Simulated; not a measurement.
# The cost of calculations on Si5Te3

Si5Te3 has 8 atoms, and is taken here as neutral and with spin multiplicity 1. A run at the CCSD(T)/def2-SVP level (168 basis functions) finished in 1.7 min, on 4 threads of an Arm Neoverse V1, building on an earlier run. Every run below took under five minutes.

Neighbour distances: Si–Te 2.53 to 2.86 Å, Si–Si 2.37 to 2.61 Å. Single points, computed with an electronic-structure code. Settings: no search from other starts; core potential; started from an earlier run. Hardware for each run: 4 threads of an Arm Neoverse V1.

| Method | Basis | Energy (hartree) | Correlation energy (hartree) | HOMO–LUMO gap (eV) | Dipole (D) | Wall time | Notes |
| --- | --- | --- | --- | --- | --- | --- | --- |
| PBE-D4 | def2-TZVP (335 functions) | −2250.99680 | – | 0.89 | 1.32 | 9.5 s | also forces |
| r²SCAN-D4 | def2-TZVP (335 functions) | −2251.87410 | – | 0.99 | – | 18 s |  |
| PBE0-D4 | def2-TZVP (335 functions) | −2251.14749 | – | 2.09 | – | 32 s |  |
| r²SCANh-D4 | def2-TZVP (335 functions) | −2251.82708 | – | 1.44 | – | 28 s |  |
| B2PLYP | def2-TZVP (335 functions) | −2250.53828 | – | – | – | 34 s | 37 frozen orbitals |
| CCSD(T) | def2-SVP (168 functions) | −2246.08357 | −0.91888 | – | – | 1.7 min | 37 frozen orbitals |

No ratio to PBE-D4/def2-TZVP is drawn for the higher levels, since the runs differ in settings.

The CCSD(T)/def2-SVP run was launched with `dft run in.yaml --threads 4 --pin off --events-out ev --progress --plain --max-ram 8704MiB`.

Times are wall-clock times, each measured once on a shared host, where other jobs can slow it. The times of the program are those of a development build of December 2026. Results belong to these settings; their convergence is not shown here.
